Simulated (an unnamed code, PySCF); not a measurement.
# C6H6F at 8 levels of theory: results, times and hardware

C6H6F (SMILES [F+]=C1C=CCC=C1) has 13 atoms, and is taken here with a charge of +1 and with spin multiplicity 1. A run at the CCSD(T)/def2-SVP level (128 basis functions) finished in the unnamed code, on 2 threads of an Intel Xeon at 2.7 GHz.

Neighbour distances: C–F 1.29 Å, C–C 1.36 to 1.47 Å, C–H 1.09 to 1.11 Å. Single points, run with PySCF 2.14.0 (with in-house routines). Settings: def2-TZVP (253 functions); density fitting. Each one ran with 1 thread of an Arm Neoverse V2.

| Method | Energy (hartree) | HOMO–LUMO gap (eV) | Wall time |
| --- | --- | --- | --- |
| BLYP-D3(BJ) | −331.83726 | 3.36 | 29 s |
| OPBE | −331.76914 | 3.45 | 29 s |
| TPSS-D3(BJ) | −331.98522 | 3.48 | 42 s |
| B3LYP-D3(BJ) | −331.94167 | 4.81 | 14 s |
| B97-2 | −331.80719 | 4.93 | 14 s |
| PBE0-D3(BJ) | −331.55059 | 5.23 | 15 s |

With matching settings and hardware, PBE0-D3(BJ) took about 0.51 times as long as BLYP-D3(BJ). A ratio under one can come from fewer iterations or a quieter host. No ratio to BLYP-D3(BJ) is drawn for TPSS-D3(BJ), since the runs differ in settings.

Another geometry was used too. Neighbour distances: C–F 1.29 Å, C–C 1.37 to 1.47 Å, C–H 1.09 to 1.11 Å. Single points, run with the unnamed code. Each run used 2 threads of an Intel Xeon at 2.7 GHz.

| Method | Basis | Energy (hartree) | Correlation energy (hartree) | Notes |
| --- | --- | --- | --- | --- |
| MP2 | def2-TZVPP (301 functions) | −331.15534 | −1.16311 | 7 frozen orbitals |
| CCSD(T) | def2-SVP (128 functions) | −330.63943 | −1.02801 | 7 frozen orbitals |

The CCSD(T)/def2-SVP run was launched with `dft run input.yaml --threads 2 --pin off --max-ram 4350MiB --events-out events.jsonl --progress --plain --runs-dir runs`.

Times are wall-clock times, each measured once on a shared host, where other jobs can slow it. The unnamed code was a development build of December 2026. Results belong to these settings; their convergence is not shown here.
